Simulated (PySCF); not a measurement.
C6H11N at 2 levels of theory: results, times and hardware

C6H11N (SMILES C=NC1CCCC1) has 18 atoms, and is taken here as neutral and with spin multiplicity 1. An NMR calculation at the PBE0/6-31G* level (120 basis functions) took 12 s in PySCF, on 1 thread of an Arm Neoverse V1. Every run below took under a minute.

Neighbour distances: C–N 1.25 to 1.43 Å, C–C 1.52 to 1.55 Å, C–H 1.08 to 1.10 Å. NMR calculations, run with PySCF 2.14.0 (with in-house routines). Settings: density fitting. Hardware for each run: 1 thread of an Arm Neoverse V1.

Method  Basis                      Mean C shielding (ppm)  Mean H shielding (ppm)  HOMO–LUMO gap (eV)  Wall time
PBE     def2-SVPD (228 functions)  132.1                   28.66                   4.41                44 s
PBE0    6-31G* (120 functions)     139.6                   29.39                   7.28                12 s

No ratio is drawn from the two times, since the runs differ in settings.

Each time is the wall time of a single run on a shared host, where other jobs can slow it. Results belong to these settings; their convergence is not shown here.
